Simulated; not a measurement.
What PBE and CCSD(T) cost for C7H12O2

C7H12O2 has 21 atoms, and is taken here with a charge of +1 and with spin multiplicity 2. A run at the CCSD(T)/def2-TZVPP level (447 basis functions) took 5.0 min, on one NVIDIA H100 GPU and 4 threads of an AMD EPYC 7R13 (Zen 3). Every run below took under ten minutes.

Neighbour distances: C–O 1.24 to 1.31 Å, C–C 1.36 to 1.53 Å, O–H 1.01 Å, C–H 1.08 to 1.09 Å. Single points, computed with an electronic-structure code. Settings: unrestricted. Hardware for each run: one NVIDIA H100 GPU and 4 threads of an AMD EPYC 7R13 (Zen 3).

Method     Basis                       Energy (hartree)  Correlation energy (hartree)  Wall time  Notes
PBE-D4     def2-TZVPP (447 functions)  −423.74960        –                             20 s
r²SCAN-D4  def2-TZVPP (447 functions)  −424.02522        –                             25 s
B3LYP-D4   def2-TZVPP (447 functions)  −424.28621        –                             22 s
PBE0-D4    def2-TZVPP (447 functions)  −423.77079        –                             29 s
ωB97M-V    def2-TZVPP (447 functions)  −424.07050        –                             20 s
B2PLYP     def2-TZVPP (447 functions)  −423.89574        –                             16 s       9 frozen orbitals
MP2        def2-QZVPP (873 functions)  −423.36947        −1.69877                      23 s       9 frozen orbitals
CCSD(T)    def2-TZVPP (447 functions)  −423.38759        −1.73566                      5.0 min    9 frozen orbitals

No ratio to PBE-D4/def2-TZVPP is drawn for the higher levels, because of different settings or searches for a lower state. ⟨S²⟩ of the unrestricted determinant reaches 0.91, against 0.75 for a pure spin state.

The CCSD(T)/def2-TZVPP run was launched with:
    dft run in.yaml --threads 4 --pin off --events-out ev --progress --plain --max-ram 66560MiB --backend cuda --devices 0, --max-vram 37GiB

Times are wall-clock times, each measured once on a shared host, where other jobs can slow it. Other jobs may have used the GPU too. The program was a development build of December 2026, and later builds may differ in speed. Unless noted, its times include a search for a lower state from other starts. The results hold for the settings shown, and need not be converged.
